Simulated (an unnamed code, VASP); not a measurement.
YbPt2Ni: results and run times by method

The system is a crystal of composition YbPt2Ni. A run at the r²SCAN level (8 atoms, 5×5×3 k mesh) needed 46 s in the unnamed code, on 1 thread of an Intel Xeon 6975P-C (Granite Rapids).

Cell: 8 atoms, space group Cmcm, edges of 4.096, 5.415 and 6.919 Å, angles of 90°, 90° and 67.8°, 17.76 Å³ per atom. Single point with forces, stress and fields on a grid, computed with the unnamed code. Settings: plane waves to 500 eV with PAW; a 5×5×3 k mesh; no spin polarisation. r²SCAN took 46 s on 1 thread of an Intel Xeon 6975P-C (Granite Rapids). Result: no gap, pressure −5.5 GPa, largest force 0.147 eV/Å.

The cell is the same as above. Single point with forces and stress, run with VASP 6.6.1. Settings: plane waves to 690 eV with PAW (Ni, Pt, Yb); a 5×5×3 k mesh; no spin polarisation; PBEsol with 4 MPI ranks on an Intel Xeon Platinum 8375C (Ice Lake). Result: no gap, pressure −8.2 GPa, largest force 0.154 eV/Å.

The r²SCAN run was launched with:
    dft run input.yaml --threads 1 --pin off --max-ram 2560MiB --backend cpu --events-out ev --progress --plain --runs-dir out

Times are wall-clock times, each measured once on a host shared with other jobs, which makes it rough. The times of the unnamed code are those of a development build of December 2026. The results hold for the settings shown, and need not be converged.
